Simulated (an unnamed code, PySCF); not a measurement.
# Timings for C4H13B2N: r²SCAN, CCSD(T) and more

C4H13B2N (SMILES BNBC(C)(C)C) has 20 atoms, and is taken here as neutral and with spin multiplicity 1. A run at the CCSD(T)/def2-SVP level (163 basis functions) took 1.7 min in the unnamed code, on 2 threads of an Arm Neoverse V2.

Neighbour distances include: C–C 1.54 to 1.55 Å, B–N 1.42 to 1.43 Å, B–C 1.59 Å, N–H 1.02 Å. Single points, computed with the unnamed code. Hardware for each run: 2 threads of an Arm Neoverse V2.

| Method | Basis | Energy (hartree) | Correlation energy (hartree) | Wall time | Notes |
| --- | --- | --- | --- | --- | --- |
| MP2 | def2-TZVPP (399 functions) | −264.14725 | −1.12133 | 24 s | 7 frozen orbitals |
| CCSD(T) | def2-SVP (163 functions) | −263.77892 | −1.03753 | 1.7 min | 7 frozen orbitals |

No ratio is drawn from the two times, since the runs differ in settings.

Another geometry was used too. Neighbour distances include: B–N 1.42 to 1.43 Å, C–C 1.53 to 1.54 Å, B–C 1.58 Å, N–H 1.02 Å. TDDFT calculation with polarisability, run with PySCF 2.14.0 (with in-house routines). Settings: def2-SVPD (244 functions); density fitting; continuum solvent, chloroform; B3LYP (6 singlets). Result: lowest singlet excitation 5.48 eV, HOMO–LUMO gap 6.57 eV.

Another geometry was used too. Neighbour distances include: C–C 1.53 to 1.54 Å, B–N 1.41 Å, B–C 1.60 Å, N–H 1.01 Å. Single point, computed with the unnamed code. Settings: def2-SVP (163 functions); no search from other starts. r²SCAN-D4 took 4.2 s on 2 threads of an Arm Neoverse V2. Result: energy −264.39796 hartree.

The CCSD(T)/def2-SVP run was launched with `dft run input.yaml --threads 2 --pin off --max-ram 5220MiB --events-out events.jsonl --progress --plain --runs-dir runs`.

Each time is the wall time of a single run on a shared host, where other jobs can slow it. The times of the unnamed code are those of a development build of December 2026. Unless noted, its times include a search for a lower state from other starts. Results belong to these settings; their convergence is not shown here.
